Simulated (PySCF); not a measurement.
What ωB97X-D and PBE0 cost for C9H17N

C9H17N (SMILES C=C(C)C1CCCCNC1) has 27 atoms, and is taken here as neutral and with spin multiplicity 1. An NMR calculation at the PBE0/pcSseg-1 level (255 basis functions) took 2.2 min in PySCF, on 1 thread of an Arm Neoverse N1. Every run below took under five minutes.

Neighbour distances: C–N 1.44 Å, C–C 1.34 to 1.56 Å, N–H 1.01 Å, C–H 1.09 to 1.11 Å. NMR calculations, computed with PySCF 2.14.0 (with in-house routines). Settings: pcSseg-1 (255 functions); density fitting. Each one ran with 1 thread of an Arm Neoverse N1.

Method   Mean C shielding (ppm)  Mean H shielding (ppm)  HOMO–LUMO gap (eV)  Wall time  Notes
PBE0     122.0                   29.13                   6.54                2.2 min    also field gradients and fields on a grid
ωB97X-D  122.3                   29.29                   10.20               2.3 min

No cost ratio is given, since the runs differ in settings.

Each time is the wall time of a single run on a shared host, where other jobs can slow it. The results hold for the settings shown, and need not be converged.
